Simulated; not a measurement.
# What PBE and CCSD(T) cost for CH9OSi

CH9OSi (SMILES C[SiH3].[OH3+]) has 12 atoms, and is taken here with a charge of +1 and with spin multiplicity 1. A run at the CCSD(T)/def2-TZVPPD level (278 basis functions) took 1.7 min, on 4 threads of an Arm Neoverse V2.

Neighbour distances: Si–C 1.85 Å, Si–H 1.48 to 1.56 Å, O–H 0.97 to 1.09 Å, C–H 1.09 Å. No bond of normal length joins H3O and CH6Si, which come within 1.16 Å. Single points, run with an electronic-structure code. Each run used 4 threads of an Arm Neoverse V2.

| Method | Basis | Energy (hartree) | Correlation energy (hartree) | Wall time | Notes |
| --- | --- | --- | --- | --- | --- |
| BLYP-D4 | def2-TZVPPD (278 functions) | −407.95787 | – | 2.1 s |  |
| PBE-D4 | def2-TZVPPD (278 functions) | −407.70407 | – | 1.9 s |  |
| B97M-V | def2-TZVPPD (278 functions) | −407.90176 | – | 7.5 s |  |
| r²SCAN-D4 | def2-TZVPPD (278 functions) | −407.90767 | – | 3.6 s |  |
| HF | STO-3G (28 functions) | −401.85314 | – | 0.10 s |  |
| B3LYP-D4 | def2-TZVPPD (278 functions) | −408.04145 | – | 2.5 s |  |
| HSE06-D4 | def2-TZVPPD (278 functions) | −407.73161 | – | 2.4 s |  |
| ωB97M-V | def2-TZVPPD (278 functions) | −407.90226 | – | 7.5 s |  |
| B2PLYP | def2-TZVPPD (278 functions) | −407.78167 | – | 4.8 s | 7 frozen orbitals |
| MP2 | def2-QZVPPD (502 functions) | −407.32090 | −0.62681 | 18 s | 7 frozen orbitals |
| CCSD(T) | def2-TZVPPD (278 functions) | −407.33282 | −0.65314 | 1.7 min | 7 frozen orbitals |

With matching settings and hardware, ωB97M-V/def2-TZVPPD took about 4.1 times as long as PBE-D4/def2-TZVPPD, B2PLYP/def2-TZVPPD about 2.6 times and CCSD(T)/def2-TZVPPD about 57 times. No ratio to PBE-D4/def2-TZVPPD is drawn for MP2/def2-QZVPPD, since the runs differ in settings.

The CCSD(T)/def2-TZVPPD run was launched with `dft run in.yaml --threads 4 --pin off --events-out ev --progress --plain --max-ram 9574MiB`.

Times are wall-clock times, each measured once on a host shared with other jobs, which makes it rough. The program was a development build of December 2026, and later builds may differ in speed. Unless noted, its times include a search for a lower state from other starts. Results belong to these settings; their convergence is not shown here.
